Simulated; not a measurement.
# GeSiH4S: results and run times by method

GeSiH4S (SMILES [SiH2]1[S][GeH2]1) has 7 atoms, and is taken here as neutral and with spin multiplicity 1. A run at the CCSD(T)/def2-TZVPP level (188 basis functions) finished in 69 s, on 2 threads of an Arm Neoverse V1. Every run below took under five minutes.

Neighbour distances include: Ge–S 2.28 Å, Ge–Si 2.29 Å, Si–S 2.13 Å, Ge–H 1.53 Å. Single points, computed with an electronic-structure code. Each run used 2 threads of an Arm Neoverse V1.

| Method | Basis | Energy (hartree) | Correlation energy (hartree) | HOMO–LUMO gap (eV) | Dipole (D) | Wall time | Notes |
| --- | --- | --- | --- | --- | --- | --- | --- |
| LDA | def2-TZVPP (188 functions) | −2761.42169 | – | 4.52 | – | 1.8 s |  |
| revPBE-D4 | def2-TZVPP (188 functions) | −2766.86154 | – | 4.70 | – | 2.6 s |  |
| B97M-V | def2-TZVPP (188 functions) | −2766.57849 | – | 5.21 | – | 12 s |  |
| r²SCAN-D4 | def2-TZVPP (188 functions) | −2767.07671 | – | 5.20 | 1.70 | 7.5 s | also forces |
| HSE06-D4 | def2-TZVPP (188 functions) | −2766.60540 | – | 5.85 | – | 5.5 s |  |
| PBE0-D4 | def2-TZVPP (188 functions) | −2766.61938 | – | 6.61 | – | 4.4 s |  |
| r²SCANh-D4 | def2-TZVPP (188 functions) | −2767.06541 | – | 5.92 | – | 8.5 s |  |
| PBE-QIDH | def2-TZVPP (188 functions) | −2766.11390 | – | – | – | 7.5 s | 19 frozen orbitals |
| MP2 | def2-QZVPP (349 functions) | −2765.10272 | −0.83990 | – | – | 25 s | 19 frozen orbitals |
| RPA@PBE | def2-TZVPP (188 functions) | −2765.07875 | −0.93601 | – | – | 4.8 s | 19 frozen orbitals |
| CCSD(T) | def2-TZVPP (188 functions) | −2764.81402 | −0.61307 | – | – | 69 s | 19 frozen orbitals |

With matching settings and hardware, PBE-QIDH/def2-TZVPP took about 4.3 times as long as LDA/def2-TZVPP, RPA@PBE/def2-TZVPP about 2.7 times and CCSD(T)/def2-TZVPP about 39 times. No ratio to LDA/def2-TZVPP is drawn for r²SCAN-D4/def2-TZVPP or MP2/def2-QZVPP, since the runs differ in settings.

The CCSD(T)/def2-TZVPP run was launched with `dft run in.yaml --threads 2 --pin off --events-out ev --progress --plain --max-ram 4352MiB`.

Times are wall-clock times, each measured once on a host shared with other jobs, which makes it rough. The program was a development build of December 2026, and later builds may differ in speed. Unless noted, its times include a search for a lower state from other starts. The results hold for the settings shown, and need not be converged.
